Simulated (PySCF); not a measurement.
# Timings for C5H8O4: PW91 and PBE0

C5H8O4 (SMILES O=C(O)C1CCOCO1) has 17 atoms, and is taken here as neutral and with spin multiplicity 1. An NMR calculation at the PBE0/pcSseg-1 level (193 basis functions) needed 24 s in PySCF, on 1 thread of an Arm Neoverse V2.

Neighbour distances: C–O 1.20 to 1.42 Å, C–C 1.53 Å, O–H 0.97 Å, C–H 1.09 to 1.11 Å. NMR calculations, run with PySCF 2.14.0 (with in-house routines). Settings: pcSseg-1 (193 functions); density fitting. Hardware for each run: 1 thread of an Arm Neoverse V2.

| Method | Mean C shielding (ppm) | Mean H shielding (ppm) | HOMO–LUMO gap (eV) | Wall time | Notes |
| --- | --- | --- | --- | --- | --- |
| PW91 | 90.1 | 27.21 | 4.91 | 20 s | continuum solvent, chloroform |
| PBE0 | 97.7 | 27.56 | 7.56 | 24 s |  |

No cost ratio is given, since the runs differ in settings.

Each time is the wall time of a single run on a host shared with other jobs, which makes it rough. Results belong to these settings; their convergence is not shown here.
